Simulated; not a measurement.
C6H7NO at 3 levels of theory: results, times and hardware

C6H7NO (SMILES Cc1cc[nH]c1C=O) has 15 atoms, and is taken here as neutral and with spin multiplicity 1. A run at the CCSD(T)/def2-SVP level (147 basis functions) finished in 1.7 min, on 2 threads of an Intel Xeon at 2.5 GHz (Skylake/Cascade Lake). Every run below took under five minutes.

Neighbour distances include: C–O 1.22 Å, C–N 1.35 to 1.38 Å, C–C 1.39 to 1.50 Å, N–H 1.01 Å. Single points, run with an electronic-structure code. Each one ran with 2 threads of an Intel Xeon at 2.5 GHz (Skylake/Cascade Lake).

Method   Basis                       Energy (hartree)  Correlation energy (hartree)  Wall time  Notes
MP2      def2-TZVPP (346 functions)  −362.11789        −1.39746                      43 s       8 frozen orbitals
CCSD(T)  def2-SVP (147 functions)    −361.54786        −1.23190                      1.7 min    8 frozen orbitals

No ratio is drawn from the two times, since the runs differ in settings.

Another geometry was used too. Neighbour distances include: C–O 1.22 Å, C–N 1.34 to 1.37 Å, C–C 1.38 to 1.49 Å, N–H 1.01 Å. Single point, computed with an electronic-structure code. Settings: def2-SVP (147 functions); no search from other starts. r²SCAN-D4 took 5.7 s on 2 threads of an Intel Xeon at 2.5 GHz (Skylake/Cascade Lake). Result: energy −362.35658 hartree, HOMO–LUMO gap 3.84 eV.

The CCSD(T)/def2-SVP run was launched with:
    dft run input.yaml --threads 2 --pin off --max-ram 5220MiB --events-out events.jsonl --progress --plain --runs-dir runs

Each time is the wall time of a single run on a shared host, where other jobs can slow it. The program was a development build of December 2026, and later builds may differ in speed. Unless noted, its times include a search for a lower state from other starts. The results hold for the settings shown, and need not be converged.
